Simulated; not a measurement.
# Timings for C2H8BBrSi: HF and r²SCAN

C2H8BBrSi (SMILES BC(Br)[SiH2]C) has 13 atoms, and is taken here as neutral and with spin multiplicity 1. A run at the r²SCAN-D4/def2-SVP level (132 basis functions) finished in 2.9 s, on 2 threads of an AMD EPYC 7R43 (Zen 3). Every run below took under ten seconds.

Neighbour distances include: C–Br 1.98 Å, Si–C 1.89 to 1.94 Å, B–C 1.53 Å, Si–H 1.47 Å. Single points, computed with an electronic-structure code. Each one ran with 2 threads of an AMD EPYC 7R43 (Zen 3).
- r²SCAN-D4 (def2-SVP, 132 functions; no search from other starts): 2.9 s; energy −2968.92461 hartree, HOMO–LUMO gap 4.16 eV
- HF (STO-3G, 50 functions): 0.43 s; energy −2934.12994 hartree

No ratio is drawn from the two times, since the runs differ in settings.

The r²SCAN-D4/def2-SVP run was launched with `dft run input.yaml --threads 2 --pin off --max-ram 5220MiB --events-out events.jsonl --progress --plain --runs-dir runs`.

Times are wall-clock times, each measured once on a host shared with other jobs, which makes it rough. The times of the program are those of a development build of December 2026. Unless noted, its times include a search for a lower state from other starts. Results belong to these settings; their convergence is not shown here.
